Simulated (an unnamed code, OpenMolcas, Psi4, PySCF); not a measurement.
SiHCl: results and run times by method

SiHCl has 3 atoms, and is taken here as neutral and with spin multiplicity 3, which need not be its ground state. A run at the CCSD(T)/def2-QZVPP level (170 basis functions) finished in 12 s in the unnamed code, on one NVIDIA H100 GPU and 2 threads of an AMD EPYC 7R13 (Zen 3).

Neighbour distances: Si–Cl 2.08 Å, Si–H 1.53 Å. Single points, run with the unnamed code. Settings: unrestricted.

Method    Basis                       Energy (hartree)  Correlation energy (hartree)  Wall time  Hardware                                            Notes
PBE       cc-pVDZ (41 functions)      −749.88725        –                             0.88 s     1 thread, AMD EPYC 7R13 (Zen 3)
r²SCAN    cc-pVDZ (41 functions)      −750.17150        –                             2.0 s      1 thread, AMD EPYC 7R13 (Zen 3)
HF        cc-pVDZ (41 functions)      −748.97201        –                             0.56 s     1 thread, AMD EPYC 7R13 (Zen 3)
B3LYP     cc-pVDZ (41 functions)      −750.25670        –                             1.6 s      1 thread, AMD EPYC 7R13 (Zen 3)
PBE0      cc-pVDZ (41 functions)      −749.95311        –                             1.6 s      1 thread, AMD EPYC 7R13 (Zen 3)
ωB97M-V   cc-pVDZ (41 functions)      −750.17277        –                             4.5 s      1 thread, AMD EPYC 7R13 (Zen 3)
B2PLYP    cc-pVDZ (41 functions)      −749.94850        –                             2.0 s      1 thread, AMD EPYC 7R13 (Zen 3)                     10 frozen orbitals
RPA@PBE   cc-pVDZ (41 functions)      −749.31066        −0.36103                      1.0 s      1 thread, AMD EPYC 7R13 (Zen 3)                     10 frozen orbitals
CCSD(T)   cc-pVDZ (41 functions)      −749.20237        −0.23036                      1.6 s      1 thread, AMD EPYC 7R13 (Zen 3)                     10 frozen orbitals
CCSD(T)   def2-QZVPP (170 functions)  −749.35262        −0.33960                      12 s       1 × NVIDIA H100 + 2 threads, AMD EPYC 7R13 (Zen 3)  10 frozen orbitals
CCSDT(Q)  cc-pVDZ (41 functions)      −749.20372        −0.23171                      18 s       1 thread, AMD EPYC 7R13 (Zen 3)                     10 frozen orbitals
CCSDTQ    cc-pVDZ (41 functions)      −749.20370        −0.23168                      84 s       1 × NVIDIA H100 + 2 threads, AMD EPYC 7R13 (Zen 3)  10 frozen orbitals

No ratio to PBE/cc-pVDZ is drawn for the higher levels, because of different hardware or settings or searches for a lower state. CCSDTQ/cc-pVDZ lies 1.33 millihartree below CCSD(T)/cc-pVDZ.

Neighbour distances: Si–Cl 2.08 Å, Si–H 1.53 Å. Single points, computed with Psi4 1.11. Settings: cc-pVTZ (82 functions); unrestricted. Hardware for each run: 1 thread of an Intel Xeon at 2.5 GHz (Skylake/Cascade Lake).

Method      Energy (hartree)  Correlation energy (hartree)  Dipole (D)  Notes
PBE         −749.91857        –                             1.07
r²SCAN      −750.20171        –                             1.27        also forces
HF          −749.00313        –                             1.84
PBE0        −749.98291        –                             1.33        also forces
DSD-PBEP86  −749.65701        –                             –           10 frozen orbitals; density fitting for correlation
MP2         −749.27073        −0.26759                      –           10 frozen orbitals
MP3         −749.29856        −0.29542                      –           10 frozen orbitals
CCSD(T)     −749.31415        −0.31101                      –           10 frozen orbitals

MP2 gives 86 % of the correlation energy of CCSD(T).

The geometry is the same as just above. Single points, computed with OpenMolcas 26.06. Settings: cc-pVTZ (82 functions). Hardware for each run: 1 thread of an AMD EPYC 7R43 (Zen 3).

Method   Energy (hartree)  Dipole (D)  Notes
PBE      −749.91857        1.07        unrestricted
r²SCAN   −750.20179        1.27        unrestricted
HF       −749.00313        1.84        unrestricted
B3LYP    −750.28872        1.28        unrestricted
CCSD(T)  −749.31402        –           10 frozen orbitals; restricted open-shell

Another geometry was used too. Neighbour distances: Si–Cl 2.28 Å, Si–H 1.56 Å. Single points, run with PySCF 2.14.0 (with in-house routines). Settings: unrestricted. Hardware for each run: 1 thread of an Intel Xeon at 2.8 GHz.

Method        Basis                            Energy (hartree)  Correlation energy (hartree)  Dipole (D)  Notes
HF            jun-cc-pV(T+d)Z (110 functions)  −748.99376        –                             2.93        density fitting
ωB97X-D3(BJ)  ma-def2-TZVP (88 functions)      −750.25057        –                             2.46        density fitting
MP2           jun-cc-pV(T+d)Z (110 functions)  −749.26383        −0.27001                      –           10 frozen orbitals
CCSD(T)       jun-cc-pV(T+d)Z (110 functions)  −749.30986        −0.31605                      –           10 frozen orbitals

MP2/jun-cc-pV(T+d)Z gives 85 % of the correlation energy of CCSD(T)/jun-cc-pV(T+d)Z.

The CCSD(T)/def2-QZVPP run was launched with:
    dft run in.yaml --threads 2 --pin off --events-out ev --progress --plain --max-ram 24576MiB --backend cuda --devices 0, --max-vram 18GiB

Times are wall-clock times, each measured once on a host shared with other jobs, which makes it rough. Other jobs may have used the GPU too. The times of the unnamed code are those of a development build of December 2026. Unless noted, its times include a search for a lower state from other starts. The results hold for the settings shown, and need not be converged.
